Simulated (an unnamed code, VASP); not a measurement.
# Rb2NbAgSe4: results and run times by method

The system is a crystal of composition Rb2NbAgSe4. A run at the HSE06 level (16 atoms, 2×2×2 k mesh) took 6.4 min in the unnamed code, on 6 threads of an Intel Xeon Platinum 8488C (Sapphire Rapids).

Cell: 16 atoms, space group Fddd, edges of 14.150, 12.642 and 7.684 Å, angles of 84.5°, 62.8° and 32.7°, 33.02 Å³ per atom. Single points with forces, stress, DOS, Bader charges, populations and fields on a grid, run with the unnamed code. Settings: no spin polarisation. Each run used 6 threads of an Intel Xeon Platinum 8488C (Sapphire Rapids).
- r²SCAN (plane waves to 500 eV with PAW (an earlier set); 4×4×4 mesh; also bands on a path): 1.7 min; gap 2.07 eV, pressure 0.0 GPa, largest force 0.003 eV/Å
- HSE06 (plane waves to 420 eV with PAW (an earlier set); 2×2×2 mesh; also bands on a path): 6.4 min; gap 2.73 eV, pressure 0.0 GPa, largest force 0.230 eV/Å
- PBE0 (plane waves to 420 eV with PAW (an earlier set); 2×2×2 mesh): 3.2 min; gap 3.45 eV, pressure −0.1 GPa, largest force 0.233 eV/Å

No ratio to r²SCAN is drawn for HSE06 or PBE0, since the runs differ in settings.

The cell is the same as above. Single point with forces, stress and fields on a grid, computed with VASP 6.6.1. Settings: plane waves to 400 eV with PAW (Ag, Nb_sv, Rb_sv, Se); a 2×2×2 k mesh; no spin polarisation; HSE06 (PRECFOCK = Fast) on one NVIDIA H100 GPU and 4 MPI ranks on an AMD EPYC 7R13 (Zen 3). Result: gap 2.74 eV, pressure −0.2 GPa, largest force 0.264 eV/Å.

Starting cell: 16 atoms, space group Fddd, edges of 14.015, 12.540 and 7.596 Å, angles of 84.4°, 62.9° and 32.6°, 32.20 Å³ per atom. Relaxation of cell and atoms, computed with the unnamed code. Settings: plane waves to 500 eV with PAW (an earlier set); a 4×4×4 k mesh; no spin polarisation. r²SCAN took 2.0 min on 6 threads of an Intel Xeon Platinum 8488C (Sapphire Rapids). Result: relaxed volume 33.02 Å³/atom, gap 2.07 eV.

The HSE06 (unnamed code) run was launched with `dft run input.yaml --threads 6 --pin off --max-ram 14336MiB --backend cpu --events-out ev --progress --plain --runs-dir out`.

Each time is the wall time of a single run on a host shared with other jobs, which makes it rough. The times of the unnamed code are those of a development build of December 2026. Gaps are read on the k mesh, which can miss the band edges. Results belong to these settings; their convergence is not shown here.
